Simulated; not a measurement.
# CH10GeSSi2: results and run times by method

CH10GeSSi2 (SMILES S[SiH2][SiH2][CH2][GeH3]) has 15 atoms, and is taken here as neutral and with spin multiplicity 1. A run at the CCSD(T)/def2-SVP level (150 basis functions) needed 40 s, on 4 threads of an Arm Neoverse N1. Every run below took under a minute.

Neighbour distances include: Ge–C 1.97 Å, Si–S 2.18 Å, Si–Si 2.36 Å, Si–C 1.90 Å. Single points, run with an electronic-structure code. Hardware for each run: 4 threads of an Arm Neoverse N1.

| Method | Basis | Energy (hartree) | Correlation energy (hartree) | Wall time | Notes |
| --- | --- | --- | --- | --- | --- |
| MP2 | def2-TZVPP (345 functions) | −3095.40164 | −0.87544 | 17 s | 25 frozen orbitals |
| CCSD(T) | def2-SVP (150 functions) | −3094.68986 | −0.81594 | 40 s | 25 frozen orbitals |

No cost ratio is given, since the runs differ in settings.

Another geometry was used too. Neighbour distances include: Ge–C 1.97 Å, Si–S 2.17 Å, Si–Si 2.31 Å, Si–C 1.90 Å. Single point, computed with an electronic-structure code. Settings: def2-SVP (150 functions); no search from other starts. r²SCAN-D4 took 3.9 s on 4 threads of an Arm Neoverse N1. Result: energy −3097.60936 hartree.

The CCSD(T)/def2-SVP run was launched with `dft run input.yaml --threads 4 --pin off --max-ram 7830MiB --events-out events.jsonl --progress --plain --runs-dir runs`.

Each time is the wall time of a single run on a host shared with other jobs, which makes it rough. The program was a development build of December 2026, and later builds may differ in speed. Unless noted, its times include a search for a lower state from other starts. The results hold for the settings shown, and need not be converged.
